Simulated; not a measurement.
# CH2BFGa at 2 levels of theory: results, times and hardware

CH2BFGa (SMILES B=[CH][Ga+][F]) has 6 atoms, and is taken here with a charge of +1 and with spin multiplicity 1. A run at the r²SCAN-D4/def2-SVP level (84 basis functions) finished in 3.6 s, on 1 thread of an Intel Xeon at 2.5 GHz (Skylake/Cascade Lake).

Neighbour distances include: Ga–F 1.73 Å, Ga–C 2.02 Å, B–C 1.39 Å, C–H 1.09 Å. Single points, run with an electronic-structure code. Each run used 1 thread of an Intel Xeon at 2.5 GHz (Skylake/Cascade Lake).

| Method | Basis | Energy (hartree) | HOMO–LUMO gap (eV) | Wall time | Notes |
| --- | --- | --- | --- | --- | --- |
| r²SCAN-D4 | def2-SVP (84 functions) | −2088.05972 | 2.76 | 3.6 s | no search from other starts |
| HF | STO-3G (35 functions) | −2061.59604 | – | 0.79 s |  |

No cost ratio is given, since the runs differ in settings.

The r²SCAN-D4/def2-SVP run was launched with `dft run input.yaml --threads 1 --pin off --max-ram 2610MiB --events-out events.jsonl --progress --plain --runs-dir runs`.

Each time is the wall time of a single run on a shared host, where other jobs can slow it. The times of the program are those of a development build of December 2026. Unless noted, its times include a search for a lower state from other starts. Results belong to these settings; their convergence is not shown here.
